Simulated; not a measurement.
# The cost of calculations on Cu3F4

Cu3F4 has 7 atoms, and is taken here with a charge of −1 and with spin multiplicity 3, which need not be its ground state. A run at the PBE0-D4/def2-TZVPD level (304 basis functions) finished in 54 s, on 4 threads of an Arm Neoverse V2.

Neighbour distances: Cu–Cu 2.49 to 2.52 Å, Cu–F 1.89 to 2.32 Å. Single points, computed with an electronic-structure code. Settings: def2-TZVPD (304 functions); unrestricted; no search from other starts. Each one ran with 4 threads of an Arm Neoverse V2.

| Method | Energy (hartree) | Wall time | Notes |
| --- | --- | --- | --- |
| PBE-D4 | −5320.22910 | 17 s | started from an earlier run |
| r²SCAN-D4 | −5321.13433 | 57 s | started from an earlier run |
| PBE0-D4 | −5320.18287 | 54 s |  |

No ratio to PBE-D4 is drawn for r²SCAN-D4 or PBE0-D4, because of different settings or a start from an earlier run. The highest filled level lies above zero in at least one run, where the extra charge is then held only by the finite basis.

The PBE0-D4 run was launched with `dft run in.yaml --threads 4 --pin off --events-out ev --progress --plain --max-ram 4787MiB`.

Times are wall-clock times, each measured once on a shared host, where other jobs can slow it. The program was a development build of December 2026, and later builds may differ in speed. The results hold for the settings shown, and need not be converged.
